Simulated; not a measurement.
CH5MgSi at 2 levels of theory: results, times and hardware

CH5MgSi has 8 atoms, and is taken here with a charge of −1 and with spin multiplicity 1. A run at the r²SCAN-D4/def2-SVPD level (105 basis functions) finished in 1.9 s, on 2 threads of an Arm Neoverse V1.

Neighbour distances include: Mg–Si 2.96 Å, Si–C 1.83 Å, Mg–C 2.07 Å, Si–H 1.51 to 1.53 Å. Single points, computed with an electronic-structure code. Each one ran with 2 threads of an Arm Neoverse V1.

Method     Basis                      Energy (hartree)  Wall time  Notes
r²SCAN-D4  def2-SVPD (105 functions)  −530.33537        1.9 s      no search from other starts
HF         STO-3G (28 functions)      −522.62077        0.10 s

No cost ratio is given, since the runs differ in settings.

The r²SCAN-D4/def2-SVPD run was launched with:
    dft run input.yaml --threads 2 --pin off --max-ram 4350MiB --events-out events.jsonl --progress --plain --runs-dir runs

Times are wall-clock times, each measured once on a host shared with other jobs, which makes it rough. The program was a development build of December 2026, and later builds may differ in speed. Unless noted, its times include a search for a lower state from other starts. Results belong to these settings; their convergence is not shown here.
